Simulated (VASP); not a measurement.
# Timings for YSn11O24: PBE and r²SCAN

The system is a supercell of composition YSn11O24 with a charge of −1 per cell. A run at the r²SCAN level (36 atoms, 3×3×2 k mesh) needed 3.2 min in VASP, on one NVIDIA H100 GPU and 1 MPI rank on an Intel Xeon Platinum 8481C (Sapphire Rapids).

Cell: 36 atoms, edges of 6.701, 6.701 and 9.559 Å, angles of 90°, 11.92 Å³ per atom. Single points with forces and stress, run with VASP 6.6.1. Settings: plane waves to 520 eV with PAW (O, Sn_d, Y_sv); a 3×3×2 k mesh; no spin polarisation.
- PBE: 22 min with 1 MPI rank on an Intel Xeon; largest force 0.081 eV/Å
- r²SCAN (also field gradients): 3.2 min on one NVIDIA H100 GPU and 1 MPI rank on an Intel Xeon Platinum 8481C (Sapphire Rapids); largest force 0.252 eV/Å

No cost ratio is given, since the runs differ in hardware and settings. The time of r²SCAN includes a first step with PBE, which took 43 s.

Each step of the r²SCAN run was launched with `mpirun -np 1 vasp_std > vasp.out`.

Each time is the wall time of a single run on a shared host, where other jobs can slow it. The results hold for the settings shown, and need not be converged.
